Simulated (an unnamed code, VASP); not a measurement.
# What r²SCAN cost for Pt2HgAs2

The system is a crystal of composition Pt2HgAs2. A relaxation of cell and atoms at the r²SCAN+rVV10 level (10 atoms, 6×6×6 k mesh) needed 2.1 min in the unnamed code, on 4 threads of an Arm Neoverse V2.

Starting cell: 10 atoms, space group I4_1/amd, edges of 7.651 Å, angles of 140.2°, 140.2° and 57.6°, 18.20 Å³ per atom. Relaxation of cell and atoms, run with the unnamed code. Further output: fields on a grid. Settings: plane waves to 500 eV with PAW; a 6×6×6 k mesh; no spin polarisation. r²SCAN+rVV10 took 2.1 min on 4 threads of an Arm Neoverse V2. Result: relaxed volume 18.44 Å³/atom, no gap.

The cell is the same as at the start above. Single point with forces and stress, run with VASP 6.6.1. Settings: plane waves to 500 eV with PAW (As, Hg, Pt); a 6×6×6 k mesh; no spin polarisation; PBEsol. Result: no gap, pressure 0.6 GPa, largest force 0.017 eV/Å.

The r²SCAN+rVV10 run was launched with `dft run input.yaml --threads 4 --pin off --max-ram 4608MiB --backend cpu --events-out ev --progress --plain --runs-dir out`.

Times are wall-clock times, each measured once on a host shared with other jobs, which makes it rough. The unnamed code was a development build of December 2026, and later builds may differ in speed. The results hold for the settings shown, and need not be converged.
